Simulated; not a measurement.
# The cost of calculations on MgAl

The system is a crystal of composition MgAl. A run at the r²SCAN level (4 atoms, 18×18×6 k mesh) needed 2.7 min, on 1 thread of an Intel Xeon at 2.7 GHz. Every run below took under five minutes.

Cell: 4 atoms, space group P3m1, edges of 3.056, 3.056 and 9.718 Å, angles of 90°, 90° and 120°, 19.65 Å³ per atom. Single points with forces, stress, bands on a path, DOS, Bader charges, populations and fields on a grid, computed with an electronic-structure code. Settings: an 18×18×6 k mesh; no spin polarisation. Hardware for each run: 1 thread of an Intel Xeon at 2.7 GHz.
- LDA (plane waves to 420 eV with PAW): 1.7 min; no gap, pressure −2.6 GPa, largest force 0.033 eV/Å
- PBE (plane waves to 420 eV with PAW): 2.0 min; no gap, pressure 0.0 GPa, largest force 0.001 eV/Å
- r²SCAN (plane waves to 500 eV with PAW): 2.7 min; no gap, pressure −1.5 GPa, largest force 0.038 eV/Å

No ratio to PBE is drawn for r²SCAN, since the runs differ in settings.

The r²SCAN run was launched with `dft run input.yaml --threads 1 --pin off --max-ram 2560MiB --backend cpu --events-out ev --progress --plain --runs-dir out`.

Each time is the wall time of a single run on a host shared with other jobs, which makes it rough. The times of the program are those of a development build of December 2026. The results hold for the settings shown, and need not be converged.
